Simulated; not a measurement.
# The cost of calculations on CHBClF

CHBClF (SMILES [CH][B+]Cl.[F-]) has 5 atoms, and is taken here as neutral and with spin multiplicity 1. A run at the r²SCAN-D4/def2-SVP level (65 basis functions) finished in 3.6 s, on 2 threads of an AMD EPYC (Zen 3).

Neighbour distances: B–Cl 1.63 Å, B–C 1.34 Å, C–H 1.06 Å. No bond of normal length joins CHBCl and F, which come within 2.07 Å. Single points, run with an electronic-structure code. Hardware for each run: 2 threads of an AMD EPYC (Zen 3).

| Method | Basis | Energy (hartree) | Wall time | Notes |
| --- | --- | --- | --- | --- |
| r²SCAN-D4 | def2-SVP (65 functions) | −622.99815 | 3.6 s | no search from other starts |
| HF | STO-3G (25 functions) | −614.57701 | 1.2 s |  |

No cost ratio is given, since the runs differ in settings.

The r²SCAN-D4/def2-SVP run was launched with `dft run input.yaml --threads 2 --pin off --max-ram 4350MiB --events-out events.jsonl --progress --plain --runs-dir runs`.

Each time is the wall time of a single run on a host shared with other jobs, which makes it rough. The program was a development build of December 2026, and later builds may differ in speed. Unless noted, its times include a search for a lower state from other starts. Results belong to these settings; their convergence is not shown here.
